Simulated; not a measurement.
How long does PBE0 take for C42H42Si2?

C42H42Si2 (SMILES C[Si](C)(C)C#CC=Cc1ccc(C=Cc2ccc(C=Cc3ccc(C=Cc4ccc(C#C[Si](C)(C)C)cc4)cc3)cc2)cc1) has 86 atoms, and is taken here as neutral and with spin multiplicity 1. A run at the PBE0-D4/def2-SVP level (834 basis functions) finished in 12 s, on one NVIDIA H100 GPU and 4 threads of an AMD EPYC 7R13 (Zen 3), building on an earlier run. Every run below took under a minute.

Neighbour distances: Si–C 1.85 to 1.89 Å, C–C 1.24 to 1.46 Å, C–H 1.10 to 1.11 Å. Single points, computed with an electronic-structure code. Settings: def2-SVP (834 functions); no search from other starts; density fitting; started from an earlier run. Each one ran with one NVIDIA H100 GPU and 4 threads of an AMD EPYC 7R13 (Zen 3).

Method     Energy (hartree)  HOMO–LUMO gap (eV)  Dipole (D)  Wall time  Notes
PBE-D4     −2201.05046       1.62                0.41        10 s       also forces
r²SCAN-D4  −2202.37317       1.75                0.45        12 s       also forces
PBE0-D4    −2201.27360       2.91                –           12 s

No ratio to PBE-D4 is drawn for r²SCAN-D4 or PBE0-D4, because of different settings or a start from an earlier run.

The PBE0-D4 run was launched with:
    dft run in.yaml --threads 4 --pin off --events-out ev --progress --plain --max-ram 66560MiB --backend cuda --devices 0, --max-vram 37GiB

Each time is the wall time of a single run on a host shared with other jobs, which makes it rough. Other jobs may have used the GPU too. The times of the program are those of a development build of December 2026. Results belong to these settings; their convergence is not shown here.
